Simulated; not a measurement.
# C2H4BF: results and run times by method

C2H4BF has 8 atoms, and is taken here as neutral and with spin multiplicity 1. A run at the CCSD(T)/def2-TZVPP level (180 basis functions) took 54 s, on 2 threads of an Arm Neoverse V1. Every run below took under a minute.

Neighbour distances: B–C 1.36 to 1.43 Å, F–H 0.95 Å, C–H 1.07 to 1.09 Å. No bond of normal length joins C2H3B and HF, which come within 1.94 Å. Single points, run with an electronic-structure code. Settings: def2-TZVPP (180 functions). Each run used 2 threads of an Arm Neoverse V1.

| Method | Energy (hartree) | Correlation energy (hartree) | HOMO–LUMO gap (eV) | Wall time | Notes |
| --- | --- | --- | --- | --- | --- |
| PBE-D4 | −203.01315 | – | – | 2.1 s |  |
| r²SCAN-D4 | −203.14076 | – | – | 4.5 s |  |
| B3LYP-D4 | −203.27158 | – | – | 2.6 s |  |
| PBE0-D4 | −203.01581 | – | 3.22 | 2.4 s |  |
| ωB97M-V | −203.16305 | – | – | 7.5 s |  |
| CCSD(T) | −202.85848 | −0.74755 | – | 54 s | 4 frozen orbitals |

With matching settings and hardware, r²SCAN-D4 took about 2.1 times as long as PBE-D4, ωB97M-V about 3.6 times and CCSD(T) about 26 times.

The CCSD(T) run was launched with `dft run in.yaml --threads 2 --pin off --events-out ev --progress --plain --max-ram 4352MiB`.

Each time is the wall time of a single run on a shared host, where other jobs can slow it. The times of the program are those of a development build of December 2026. Unless noted, its times include a search for a lower state from other starts. Results belong to these settings; their convergence is not shown here.
